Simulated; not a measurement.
# C2H9O2SbSi at 8 levels of theory: results, times and hardware

C2H9O2SbSi has 15 atoms, and is taken here with a charge of +1 and with spin multiplicity 2. A run at the CCSD(T)/def2-TZVPP level (342 basis functions) finished in 3.1 min, on one NVIDIA H100 GPU and 2 threads of an AMD EPYC 7R13 (Zen 3). Every run below took under five minutes.

Neighbour distances include: Si–Sb 2.59 Å, Sb–O 1.97 Å, C–O 1.41 Å, Si–H 1.48 to 1.49 Å. Single points, computed with an electronic-structure code. Settings: unrestricted; core potential. Hardware for each run: one NVIDIA H100 GPU and 2 threads of an AMD EPYC 7R13 (Zen 3).

| Method | Basis | Energy (hartree) | Correlation energy (hartree) | Wall time | Notes |
| --- | --- | --- | --- | --- | --- |
| PBE-D4 | def2-TZVPP (342 functions) | −761.20641 | – | 16 s |  |
| r²SCAN-D4 | def2-TZVPP (342 functions) | −761.56346 | – | 11 s |  |
| B3LYP-D4 | def2-TZVPP (342 functions) | −761.74508 | – | 17 s |  |
| PBE0-D4 | def2-TZVPP (342 functions) | −761.24320 | – | 9.5 s |  |
| ωB97M-V | def2-TZVPP (342 functions) | −761.44634 | – | 19 s |  |
| B2PLYP | def2-TZVPP (342 functions) | −761.10725 | – | 18 s | 13 frozen orbitals |
| MP2 | def2-QZVPP (650 functions) | −760.31049 | −1.58627 | 19 s | 13 frozen orbitals |
| CCSD(T) | def2-TZVPP (342 functions) | −760.07030 | −1.37063 | 3.1 min | 13 frozen orbitals |

No ratio to PBE-D4/def2-TZVPP is drawn for the higher levels, because of different settings or searches for a lower state.

The CCSD(T)/def2-TZVPP run was launched with `dft run in.yaml --threads 2 --pin off --events-out ev --progress --plain --max-ram 32768MiB --backend cuda --devices 0, --max-vram 18GiB`.

Each time is the wall time of a single run on a shared host, where other jobs can slow it. Other jobs may have used the GPU too. The times of the program are those of a development build of December 2026. Unless noted, its times include a search for a lower state from other starts. Results belong to these settings; their convergence is not shown here.
